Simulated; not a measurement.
# The cost of calculations on VI3

The system is a crystal of composition VI3. A run at the r²SCAN level (4 atoms, 8×8×4 k mesh) finished in 88 s, on 1 thread of an Intel Xeon Platinum 8375C (Ice Lake).

Starting cell: 4 atoms, space group P4/mmm, edges of 4.188, 4.188 and 9.646 Å, angles of 90°, 42.28 Å³ per atom. Relaxation of cell and atoms, computed with an electronic-structure code. Further output: populations. Settings: plane waves to 420 eV with PAW; an 8×8×4 k mesh; spin-polarised. PBE took 5.5 min on 1 thread of an Intel Xeon Platinum 8375C (Ice Lake). Result: relaxed volume 42.67 Å³/atom, no gap, net moment 2.00 μB.

Another cell: 4 atoms, space group P4/mmm, edges of 4.176, 4.176 and 9.785 Å, angles of 90°, 42.67 Å³ per atom. Single point with forces, stress and populations, computed with an electronic-structure code. Settings: plane waves to 500 eV with PAW; an 8×8×4 k mesh; spin-polarised. r²SCAN took 88 s on 1 thread of an Intel Xeon Platinum 8375C (Ice Lake). Result: no gap, pressure 0.2 GPa, largest force 0.196 eV/Å, net moment 2.00 μB.

The r²SCAN run was launched with `dft run input.yaml --threads 1 --pin off --max-ram 2560MiB --backend cpu --events-out ev --progress --plain --runs-dir out`.

Each time is the wall time of a single run on a host shared with other jobs, which makes it rough. The program was a development build of December 2026, and later builds may differ in speed. With spin, its times can include a search for a lower state. Some runs may not have reached the lowest state. The results hold for the settings shown, and need not be converged.
